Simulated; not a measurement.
# The cost of calculations on C2H3ClHfO2

C2H3ClHfO2 (SMILES C#[C][Hf]([OH])([OH])[Cl]) has 9 atoms, and is taken here as neutral and with spin multiplicity 1. A run at the CCSD(T)/def2-TZVPP level (264 basis functions) needed 6.3 min, on 4 threads of an Arm Neoverse V1. Every run below took under ten minutes.

Neighbour distances include: Hf–Cl 2.36 Å, Hf–O 1.90 Å, Hf–C 2.19 Å, C–C 1.21 Å. Single points, run with an electronic-structure code. Settings: core potential. Hardware for each run: 4 threads of an Arm Neoverse V1.

| Method | Basis | Energy (hartree) | Correlation energy (hartree) | HOMO–LUMO gap (eV) | Dipole (D) | Wall time | Notes |
| --- | --- | --- | --- | --- | --- | --- | --- |
| LDA | def2-TZVPP (264 functions) | −733.57975 | – | 4.70 | – | 1.6 s |  |
| BLYP-D4 | def2-TZVPP (264 functions) | −736.92288 | – | 4.70 | – | 2.9 s |  |
| B97M-V | def2-TZVPP (264 functions) | −736.82254 | – | 5.17 | – | 12 s |  |
| r²SCAN-D4 | def2-TZVPP (264 functions) | −736.85220 | – | 5.19 | 3.25 | 7.0 s | also forces |
| HF | def2-TZVPP (264 functions) | −734.49477 | – | – | – | 1.7 s |  |
| HSE06-D4 | def2-TZVPP (264 functions) | −736.53534 | – | 6.02 | – | 4.2 s |  |
| PBE0-D4 | def2-TZVPP (264 functions) | −736.55557 | – | 6.80 | – | 3.9 s |  |
| r²SCAN0-D4 | def2-TZVPP (264 functions) | −736.76780 | – | 7.08 | – | 7.0 s |  |
| PBE-QIDH | def2-TZVPP (264 functions) | −736.35699 | – | – | – | 8.0 s | 9 frozen orbitals |
| MP2 | def2-QZVPP (469 functions) | −735.92995 | −1.41178 | – | – | 20 s | 9 frozen orbitals |
| RPA@PBE | def2-TZVPP (264 functions) | −736.38078 | −1.96762 | – | – | 9.0 s | 9 frozen orbitals |
| CCSD(T) | def2-TZVPP (264 functions) | −735.85502 | −1.36024 | – | – | 6.3 min | 9 frozen orbitals |

On like hardware and at like settings, PBE-QIDH/def2-TZVPP took about 4.9 times as long as LDA/def2-TZVPP, RPA@PBE/def2-TZVPP about 5.5 times and CCSD(T)/def2-TZVPP about 230 times. No ratio to LDA/def2-TZVPP is drawn for r²SCAN-D4/def2-TZVPP or MP2/def2-QZVPP, since the runs differ in settings.

The CCSD(T)/def2-TZVPP run was launched with `dft run in.yaml --threads 4 --pin off --events-out ev --progress --plain --max-ram 10444MiB`.

Times are wall-clock times, each measured once on a shared host, where other jobs can slow it. The times of the program are those of a development build of December 2026. Unless noted, its times include a search for a lower state from other starts. Results belong to these settings; their convergence is not shown here.
